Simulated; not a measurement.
# Timings for C5H6Cl2O2: r²SCAN, CCSD(T) and more

C5H6Cl2O2 (SMILES O=C1COC(C(Cl)Cl)C1) has 15 atoms, and is taken here as neutral and with spin multiplicity 1. A run at the CCSD(T)/def2-SVP level (164 basis functions) needed 3.2 min, on 2 threads of an Intel Xeon at 2.5 GHz (Skylake/Cascade Lake). Every run below took under five minutes.

Neighbour distances: C–Cl 1.80 Å, C–O 1.20 to 1.43 Å, C–C 1.53 to 1.54 Å, C–H 1.10 to 1.11 Å. Single points, run with an electronic-structure code. Each run used 2 threads of an Intel Xeon at 2.5 GHz (Skylake/Cascade Lake).

| Method | Basis | Energy (hartree) | Correlation energy (hartree) | Wall time | Notes |
| --- | --- | --- | --- | --- | --- |
| MP2 | def2-TZVPP (385 functions) | −1263.35182 | −1.65558 | 64 s | 17 frozen orbitals |
| CCSD(T) | def2-SVP (164 functions) | −1262.39397 | −1.41101 | 3.2 min | 17 frozen orbitals |

No cost ratio is given, since the runs differ in settings.

Another geometry was used too. Neighbour distances: C–Cl 1.77 Å, C–O 1.20 to 1.42 Å, C–C 1.51 to 1.53 Å, C–H 1.09 to 1.10 Å. Single point, run with an electronic-structure code. Settings: def2-SVP (164 functions); no search from other starts. r²SCAN-D4 took 7.2 s on 2 threads of an Intel Xeon at 2.5 GHz (Skylake/Cascade Lake). Result: energy −1264.18577 hartree, HOMO–LUMO gap 4.42 eV.

The CCSD(T)/def2-SVP run was launched with `dft run input.yaml --threads 2 --pin off --max-ram 5220MiB --events-out events.jsonl --progress --plain --runs-dir runs`.

Times are wall-clock times, each measured once on a host shared with other jobs, which makes it rough. The times of the program are those of a development build of December 2026. Unless noted, its times include a search for a lower state from other starts. The results hold for the settings shown, and need not be converged.
